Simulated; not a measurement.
# Timings for C5H7ClO3: r²SCAN, CCSD(T) and more

C5H7ClO3 (SMILES CC(=O)OC(=O)CCCl) has 16 atoms, and is taken here as neutral and with spin multiplicity 1. A run at the CCSD(T)/def2-SVP level (165 basis functions) took 3.9 min, on 2 threads of an Intel Xeon at 2.5 GHz (Skylake/Cascade Lake). Every run below took under five minutes.

Neighbour distances: C–Cl 1.80 Å, C–O 1.20 to 1.41 Å, C–C 1.50 to 1.52 Å, C–H 1.10 to 1.11 Å. Single points, run with an electronic-structure code. Each one ran with 2 threads of an Intel Xeon at 2.5 GHz (Skylake/Cascade Lake).
- MP2 (def2-TZVPP, 388 functions; 13 frozen orbitals): 55 s; energy −879.40638 hartree, correlation energy −1.69744 hartree
- CCSD(T) (def2-SVP, 165 functions; 13 frozen orbitals): 3.9 min; energy −878.51789 hartree, correlation energy −1.45621 hartree

No cost ratio is given, since the runs differ in settings.

Another geometry was used too. Neighbour distances: C–Cl 1.79 Å, C–O 1.19 to 1.38 Å, C–C 1.50 to 1.52 Å, C–H 1.09 Å. Single point, run with an electronic-structure code. Settings: def2-SVP (165 functions); no search from other starts. r²SCAN-D4 took 8.4 s on 2 threads of an Intel Xeon at 2.5 GHz (Skylake/Cascade Lake). Result: energy −879.92929 hartree, HOMO–LUMO gap 4.71 eV.

The CCSD(T)/def2-SVP run was launched with `dft run input.yaml --threads 2 --pin off --max-ram 5220MiB --events-out events.jsonl --progress --plain --runs-dir runs`.

Times are wall-clock times, each measured once on a host shared with other jobs, which makes it rough. The times of the program are those of a development build of December 2026. Unless noted, its times include a search for a lower state from other starts. Results belong to these settings; their convergence is not shown here.
